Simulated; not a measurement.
# CH5AgFNSi: results and run times by method

CH5AgFNSi (SMILES C[Si](N)(F)[Ag]) has 10 atoms, and is taken here as neutral and with spin multiplicity 1. A run at the CCSD(T)/def2-SVP level (116 basis functions) took 33 s, on 2 threads of an Arm Neoverse V2. Every run below took under a minute.

Neighbour distances include: Ag–Si 2.41 Å, Si–F 1.65 Å, Si–N 1.73 Å, Si–C 1.88 Å. Single points, computed with an electronic-structure code. Settings: core potential. Hardware for each run: 2 threads of an Arm Neoverse V2.

| Method | Basis | Energy (hartree) | Correlation energy (hartree) | HOMO–LUMO gap (eV) | Dipole (D) | Wall time | Notes |
| --- | --- | --- | --- | --- | --- | --- | --- |
| PBE0 | def2-TZVPD (242 functions) | −632.07657 | – | 4.52 | 2.39 | 9.3 s | also forces |
| MP2 | def2-TZVPP (261 functions) | −631.37522 | −1.45473 | – | – | 8.7 s | 8 frozen orbitals |
| CCSD(T) | def2-SVP (116 functions) | −630.52849 | −0.99203 | – | – | 33 s | 8 frozen orbitals |

No ratio to PBE0/def2-TZVPD is drawn for MP2/def2-TZVPP or CCSD(T)/def2-SVP, since the runs differ in settings.

Another geometry was used too. Neighbour distances include: Ag–Si 2.50 Å, Si–F 1.64 Å, Si–N 1.74 Å, Si–C 1.94 Å. Single point, run with an electronic-structure code. Settings: def2-SVP (116 functions); no search from other starts; core potential. r²SCAN-D4 took 2.6 s on 2 threads of an Arm Neoverse V2. Result: energy −631.94662 hartree.

The CCSD(T)/def2-SVP run was launched with `dft run input.yaml --threads 2 --pin off --max-ram 4350MiB --events-out events.jsonl --progress --plain --runs-dir runs`.

Each time is the wall time of a single run on a shared host, where other jobs can slow it. The program was a development build of December 2026, and later builds may differ in speed. Unless noted, its times include a search for a lower state from other starts. Results belong to these settings; their convergence is not shown here.
